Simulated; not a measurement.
# NSO2 at 2 levels of theory: results, times and hardware

NSO2 (SMILES N#S(=O)[O-]) has 4 atoms, and is taken here with a charge of −1 and with spin multiplicity 1. A run at the r²SCAN-D4/def2-SVPD level (93 basis functions) took 1.7 s, on 1 thread of an Arm Neoverse V2. Every run below took under ten seconds.

Neighbour distances: S–O 1.48 Å, N–S 1.45 Å. Single points, run with an electronic-structure code. Each one ran with 1 thread of an Arm Neoverse V2.
- r²SCAN-D4 (def2-SVPD, 93 functions; no search from other starts): 1.7 s; energy −602.96364 hartree
- HF (STO-3G, 24 functions): 0.10 s; energy −594.02781 hartree

No cost ratio is given, since the runs differ in settings.

The r²SCAN-D4/def2-SVPD run was launched with `dft run input.yaml --threads 1 --pin off --max-ram 2610MiB --events-out events.jsonl --progress --plain --runs-dir runs`.

Each time is the wall time of a single run on a shared host, where other jobs can slow it. The times of the program are those of a development build of December 2026. Unless noted, its times include a search for a lower state from other starts. The results hold for the settings shown, and need not be converged.
